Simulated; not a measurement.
# C2H5ClSn at 3 levels of theory: results, times and hardware

C2H5ClSn has 9 atoms, and is taken here with a charge of +1 and with spin multiplicity 2. A run at the PBE0-DH/def2-SVP level (97 basis functions) finished in 7.0 s, on 4 threads of an Arm Neoverse V1. Every run below took under ten seconds.

Neighbour distances: Sn–Cl 2.38 Å, Sn–C 2.19 Å, C–C 1.52 Å, C–H 1.09 to 1.10 Å. Single points, computed with an electronic-structure code. Settings: unrestricted; core potential. Hardware for each run: 4 threads of an Arm Neoverse V1.
- RPBE-D3(BJ) (def2-SVPD, 139 functions): 3.1 s; energy −753.34435 hartree
- PBE0-DH (def2-SVP, 97 functions; 11 frozen orbitals; also forces): 7.0 s; energy −752.87812 hartree

No ratio is drawn from the two times, since the runs differ in settings.

Another geometry was used too. Neighbour distances: Sn–Cl 2.42 Å, Sn–C 2.23 Å, C–C 1.53 Å, C–H 1.10 to 1.11 Å. Single point, run with an electronic-structure code. Settings: def2-TZVPD (221 functions); unrestricted; core potential. PBE0 took 8.7 s on 2 threads of an Arm Neoverse V2. Result: energy −753.25858 hartree.

The PBE0-DH/def2-SVP run was launched with `dft run in.yaml --threads 4 --pin off --events-out ev --progress --plain --max-ram 10444MiB`.

Times are wall-clock times, each measured once on a shared host, where other jobs can slow it. The program was a development build of December 2026, and later builds may differ in speed. Unless noted, its times include a search for a lower state from other starts. Results belong to these settings; their convergence is not shown here.
